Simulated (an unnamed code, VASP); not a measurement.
# Fe5C2: results and run times by method

The system is a crystal of composition Fe5C2. A relaxation at fixed volume at the r²SCAN level (14 atoms, 8×8×8 k mesh) took 36 min in the unnamed code, on 4 threads of an Arm Neoverse V1.

Starting cell: 14 atoms, space group C2/c, edges of 6.212, 6.212 and 4.983 Å, angles of 97.1°, 97.1° and 42.5°, 9.19 Å³ per atom. Relaxation at fixed volume, run with the unnamed code. Further output: populations. Settings: plane waves to 500 eV with PAW; an 8×8×8 k mesh; spin-polarised. r²SCAN took 36 min on 4 threads of an Arm Neoverse V1. Result: no gap, net moment 22.42 μB.

Another cell: 14 atoms, space group C2/c, edges of 6.224, 6.224 and 4.990 Å, angles of 97.1°, 97.1° and 42.5°, 9.24 Å³ per atom. Single point with forces, stress, populations and field gradients, run with VASP 6.6.1. Settings: plane waves to 520 eV with PAW (C, Fe); a 3×3×3 k mesh; spin-polarised; PBEsol. Result: no gap, pressure −10.7 GPa, largest force 0.072 eV/Å, net moment 16.63 μB.

A busy host probably lengthened the run of PBEsol.

The r²SCAN run was launched with `dft run input.yaml --threads 4 --pin off --max-ram 10240MiB --backend cpu --events-out ev --progress --plain --runs-dir out`.

Each time is the wall time of a single run on a shared host, where other jobs can slow it. The times of the unnamed code are those of a development build of December 2026. With spin, its times can include a search for a lower state. The 3×3×3 mesh is coarse. The results hold for the settings shown, and need not be converged.
